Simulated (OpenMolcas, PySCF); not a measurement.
# Timings for CH4O: PBE, CCSDT and more

CH4O (SMILES CO) has 6 atoms, and is taken here as neutral and with spin multiplicity 3, which need not be its ground state. A run at the CCSDT/STO-3G level (14 basis functions) needed 1.6 s in PySCF, on 1 thread of an Arm Neoverse V2.

Neighbour distances: C–O 1.41 Å, O–H 0.96 Å, C–H 1.09 to 1.10 Å. Single points, computed with PySCF 2.14.0. Settings: STO-3G (14 functions); unrestricted. Each one ran with 1 thread of an Arm Neoverse V2.

| Method | Energy (hartree) | Correlation energy (hartree) | Dipole (D) | Wall time | Notes |
| --- | --- | --- | --- | --- | --- |
| PBE | −113.66728 | – | 0.29 | 3.3 s |  |
| SVWN5 | −112.84960 | – | 0.38 | 2.1 s |  |
| r²SCAN | −113.75752 | – | 0.29 | 5.1 s |  |
| B3LYP | −113.80457 | – | 0.30 | 3.9 s |  |
| M06-2X | −113.78408 | – | 0.40 | 5.4 s |  |
| PBE0 | −113.68967 | – | 0.32 | 3.3 s |  |
| B2PLYP | −113.61843 | – | – | 3.6 s | 2 frozen orbitals |
| MP2 | −113.24832 | −0.07246 | – | 0.64 s | 2 frozen orbitals |
| CISD | −113.27580 | −0.09994 | – | 0.64 s | 2 frozen orbitals |
| CCSD(T) | −113.28101 | −0.10515 | – | 0.68 s | 2 frozen orbitals |
| CCSDT | −113.28135 | −0.10548 | – | 1.6 s | 2 frozen orbitals |

With matching settings and hardware, r²SCAN took about 1.5 times as long as PBE, PBE0 about as long and B2PLYP about 1.1 times. No ratio to PBE is drawn for some of the others, because of a very short run. CCSDT lies 0.34 millihartree below CCSD(T).

The geometry is the same as above. Single points, run with OpenMolcas 26.06. Settings: STO-3G (14 functions). Each one ran with 1 thread of an Intel Xeon Platinum 8488C (Sapphire Rapids).

| Method | Energy (hartree) | Dipole (D) | Notes |
| --- | --- | --- | --- |
| PBE | −113.66728 | 0.29 | unrestricted |
| r²SCAN | −113.75752 | 0.29 | unrestricted |
| HF | −113.17587 | 0.67 | unrestricted |
| B3LYP | −113.80457 | 0.30 | unrestricted |
| CCSD(T) | −113.28101 | – | 2 frozen orbitals; restricted open-shell |

The CCSDT run was launched with `OMP_NUM_THREADS=1 python run.py`.

Each time is the wall time of a single run on a host shared with other jobs, which makes it rough. Results belong to these settings; their convergence is not shown here.
